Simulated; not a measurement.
# How long does CAM-B3LYP take for CH3NO2Si?

CH3NO2Si has 8 atoms, and is taken here with a charge of +1 and with spin multiplicity 2. A run at the CAM-B3LYP/def2-TZVP level (179 basis functions) took 21 s, on 2 threads of an Intel Xeon 6975P-C (Granite Rapids). Every run below took under a minute.

Neighbour distances include: Si–O 1.62 to 1.68 Å, Si–C 1.79 Å, C–O 1.42 Å, C–N 1.24 Å. Single point, run with an electronic-structure code. Settings: cc-pVTZ-DK (196 functions); restricted open-shell. SVWN5 took 12 s on 2 threads of an Intel Xeon 6975P-C (Granite Rapids). Result: energy −532.11831 hartree.

Another geometry was used too. Neighbour distances include: Si–O 1.55 to 1.61 Å, Si–C 1.71 Å, C–O 1.37 Å, C–N 1.19 Å. The geometry need not be a minimum. Single point, run with an electronic-structure code. Settings: def2-TZVP (179 functions); unrestricted. CAM-B3LYP took 21 s on 2 threads of an Intel Xeon 6975P-C (Granite Rapids). Result: energy −534.27901 hartree.

The CAM-B3LYP/def2-TZVP run was launched with `dft run in.yaml --threads 2 --pin off --events-out ev --progress --plain --max-ram 4352MiB`.

Times are wall-clock times, each measured once on a shared host, where other jobs can slow it. The program was a development build of December 2026, and later builds may differ in speed. Unless noted, its times include a search for a lower state from other starts. Results belong to these settings; their convergence is not shown here.
